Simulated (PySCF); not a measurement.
# Timings for C5H10OSi: ωB97X-D and PBE0

C5H10OSi (SMILES C=CC[SiH2]OC=C) has 17 atoms, and is taken here as neutral and with spin multiplicity 1. An NMR calculation at the PBE0/pcSseg-1 level (176 basis functions) took 23 s in PySCF, on 1 thread of an Arm Neoverse V1. Every run below took under a minute.

Neighbour distances include: Si–O 1.68 Å, Si–C 1.88 Å, C–O 1.35 Å, C–C 1.33 to 1.49 Å. NMR calculations, computed with PySCF 2.14.0 (with in-house routines). Settings: pcSseg-1 (176 functions); density fitting. Each one ran with 1 thread of an Arm Neoverse V1.

| Method | Mean C shielding (ppm) | Mean H shielding (ppm) | HOMO–LUMO gap (eV) | Wall time | Notes |
| --- | --- | --- | --- | --- | --- |
| PBE0 | 75.6 | 26.58 | 6.95 | 23 s | continuum solvent, methanol |
| ωB97X-D | 75.5 | 26.86 | 10.44 | 29 s |  |

No ratio is drawn from the two times, since the runs differ in settings.

Times are wall-clock times, each measured once on a shared host, where other jobs can slow it. The results hold for the settings shown, and need not be converged.
